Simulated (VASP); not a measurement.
BeNH4F3 at 2 levels of theory: results, times and hardware

The system is a periodic cell of composition BeNH4F3. A run at the r²SCAN level (36 atoms, 6×4×2 k mesh) took 6.7 min in VASP, on one NVIDIA H100 GPU and 4 MPI ranks on an AMD EPYC 7R13 (Zen 3).

Cell: 36 atoms, space group P2_12_12_1, edges of 4.371, 6.018 and 13.958 Å, angles of 90°, 10.20 Å³ per atom. Single points with forces, stress and field gradients, run with VASP 6.6.1. Settings: a 6×4×2 k mesh; no spin polarisation.

Method  Basis                      Gap (eV)  Pressure (GPa)  Largest force (eV/Å)  Wall time  Hardware
PBE     PAW (Be, F, H, N), 520 eV  6.17      −0.1            0.395                 4.4 min    1 × NVIDIA H100 + 1 MPI rank, AMD EPYC 7R13 (Zen 3)
r²SCAN  PAW (Be, F, H, N), 580 eV  6.84      −2.7            0.657                 6.7 min    1 × NVIDIA H100 + 4 MPI ranks, AMD EPYC 7R13 (Zen 3)

No ratio is drawn from the two times, since the runs differ in hardware and settings. The time of r²SCAN includes a first step with PBE, which took 3.2 min. A busy host probably lengthened the runs of PBE and r²SCAN.

Each step of the r²SCAN run was launched with:
    mpirun -np 4 vasp_std > vasp.out

Each time is the wall time of a single run on a shared host, where other jobs can slow it. Other jobs may have used the GPU too. Gaps are read on the k mesh, which can miss the band edges. The results hold for the settings shown, and need not be converged.
